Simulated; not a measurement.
# How long does CCSD(T) take for GeSiNH6Br?

GeSiNH6Br (SMILES N[SiH]([GeH3])Br) has 10 atoms, and is taken here as neutral and with spin multiplicity 1. A run at the CCSD(T)/def2-SVP level (126 basis functions) finished in 13 s, on 2 threads of an Intel Xeon 6975P-C (Granite Rapids). Every run below took under a minute.

Neighbour distances include: Si–Br 2.27 Å, Ge–Si 2.37 Å, Si–N 1.72 Å, Ge–H 1.53 to 1.54 Å. Single points, computed with an electronic-structure code. Each run used 2 threads of an Intel Xeon 6975P-C (Granite Rapids).
- MP2 (def2-TZVPP, 253 functions; 24 frozen orbitals): 6.3 s; energy −4995.65552 hartree, correlation energy −0.87711 hartree
- CCSD(T) (def2-SVP, 126 functions; 24 frozen orbitals): 13 s; energy −4994.81200 hartree, correlation energy −0.78932 hartree

No cost ratio is given, since the runs differ in settings.

Another geometry was used too. Neighbour distances include: Si–Br 2.24 Å, Ge–Si 2.32 Å, Si–N 1.71 Å, Ge–H 1.49 to 1.50 Å. Single point, run with an electronic-structure code. Settings: def2-SVP (126 functions); no search from other starts. r²SCAN-D4 took 1.3 s on 2 threads of an Intel Xeon 6975P-C (Granite Rapids). Result: energy −4998.30591 hartree, HOMO–LUMO gap 6.07 eV.

The CCSD(T)/def2-SVP run was launched with `dft run input.yaml --threads 2 --pin off --max-ram 5220MiB --events-out events.jsonl --progress --plain --runs-dir runs`.

Times are wall-clock times, each measured once on a shared host, where other jobs can slow it. The program was a development build of December 2026, and later builds may differ in speed. Unless noted, its times include a search for a lower state from other starts. Results belong to these settings; their convergence is not shown here.
